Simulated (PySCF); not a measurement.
# Timings for C2H4F2NaO: BP86 and ωB97X

C2H4F2NaO has 10 atoms, and is taken here with a charge of +1 and with spin multiplicity 1. A run at the ωB97X-D3(BJ)/def2-TZVP level (211 basis functions) needed 8.7 s in PySCF, on 1 thread of an Arm Neoverse V1. Every run below took under ten seconds.

Neighbour distances include: Na–F 2.30 Å, Na–O 2.30 Å, Na–C 2.87 Å, C–F 1.32 to 1.37 Å. Single points, computed with PySCF 2.14.0 (with in-house routines). Settings: density fitting. Each one ran with 1 thread of an Arm Neoverse V1.
- BP86 (6-31G*, 96 functions): 6.8 s; energy −515.62523 hartree, HOMO–LUMO gap 6.39 eV
- ωB97X-D3(BJ) (def2-TZVP, 211 functions): 8.7 s; energy −515.87815 hartree, HOMO–LUMO gap 12.33 eV

No cost ratio is given, since the runs differ in settings.

Each time is the wall time of a single run on a host shared with other jobs, which makes it rough. Results belong to these settings; their convergence is not shown here.
